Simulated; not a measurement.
# The cost of calculations on CH3Se

CH3Se has 5 atoms, and is taken here with a charge of −1 and with spin multiplicity 1. A run at the r²SCAN-D4/def2-SVPD level (85 basis functions) finished in 1.7 s, on 1 thread of an Arm Neoverse V2. Every run below took under ten seconds.

Neighbour distances: C–Se 1.72 Å, Se–H 1.70 to 1.73 Å, C–H 1.10 Å. Single points, run with an electronic-structure code. Each run used 1 thread of an Arm Neoverse V2.
- r²SCAN-D4 (def2-SVPD, 85 functions; no search from other starts): 1.7 s; energy −2440.95617 hartree
- HF (STO-3G, 26 functions): 0.10 s; energy −2412.15380 hartree

No ratio is drawn from the two times, since the runs differ in settings.

The r²SCAN-D4/def2-SVPD run was launched with `dft run input.yaml --threads 1 --pin off --max-ram 2610MiB --events-out events.jsonl --progress --plain --runs-dir runs`.

Each time is the wall time of a single run on a host shared with other jobs, which makes it rough. The program was a development build of December 2026, and later builds may differ in speed. Unless noted, its times include a search for a lower state from other starts. The results hold for the settings shown, and need not be converged.
